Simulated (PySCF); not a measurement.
# Timings for C7H6P2: B97-2, PBE0 and more

C7H6P2 (SMILES C#Cc1pccc(C)p1) has 15 atoms, and is taken here as neutral and with spin multiplicity 1. An NMR calculation at the PBE0/pcSseg-1 level (197 basis functions) took 94 s in PySCF, on 1 thread of an Intel Xeon at 2.5 GHz. Every run below took under five minutes.

Neighbour distances: C–P 1.73 to 1.75 Å, C–C 1.20 to 1.50 Å, C–H 1.05 to 1.09 Å. NMR calculations with field gradients and a triplet excitation, computed with PySCF 2.14.0 (with in-house routines). Settings: density fitting. Each one ran with 1 thread of an Intel Xeon at 2.5 GHz.

| Method | Basis | Mean C shielding (ppm) | Mean H shielding (ppm) | HOMO–LUMO gap (eV) | Wall time | Notes |
| --- | --- | --- | --- | --- | --- | --- |
| B97-2 | ANO-RCC-VDZP (164 functions) | 65.9 | 26.61 | 4.42 | 2.4 min |  |
| PBE0 | pcSseg-1 (197 functions) | 57.6 | 26.51 | 4.72 | 94 s |  |
| X3LYP | def2-SVPD (236 functions) | 70.1 | 26.65 | 4.51 | 1.9 min | continuum solvent, chloroform |

No ratio to B97-2/ANO-RCC-VDZP is drawn for PBE0/pcSseg-1 or X3LYP/def2-SVPD, since the runs differ in settings.

Each time is the wall time of a single run on a shared host, where other jobs can slow it. The results hold for the settings shown, and need not be converged.
